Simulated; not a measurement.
# What HF and r²SCAN cost for C2H5BGa

C2H5BGa has 9 atoms, and is taken here as neutral and with spin multiplicity 2. A run at the r²SCAN-D4/def2-SVP level (99 basis functions) finished in 3.3 s, on 2 threads of an Arm Neoverse V2.

Neighbour distances include: Ga–C 2.19 Å, C–C 1.31 Å, B–C 1.61 Å, C–H 1.09 Å. Single points, computed with an electronic-structure code. Settings: unrestricted. Each one ran with 2 threads of an Arm Neoverse V2.
- r²SCAN-D4 (def2-SVP, 99 functions; no search from other starts): 3.3 s; energy −2028.42576 hartree
- HF (STO-3G, 38 functions): 4.5 s; energy −2002.91256 hartree

No cost ratio is given, since the runs differ in settings. ⟨S²⟩ of the unrestricted determinant reaches 1.46, against 0.75 for a pure spin state.

The r²SCAN-D4/def2-SVP run was launched with `dft run input.yaml --threads 2 --pin off --max-ram 4350MiB --events-out events.jsonl --progress --plain --runs-dir runs`.

Times are wall-clock times, each measured once on a host shared with other jobs, which makes it rough. The times of the program are those of a development build of December 2026. Unless noted, its times include a search for a lower state from other starts. Results belong to these settings; their convergence is not shown here.
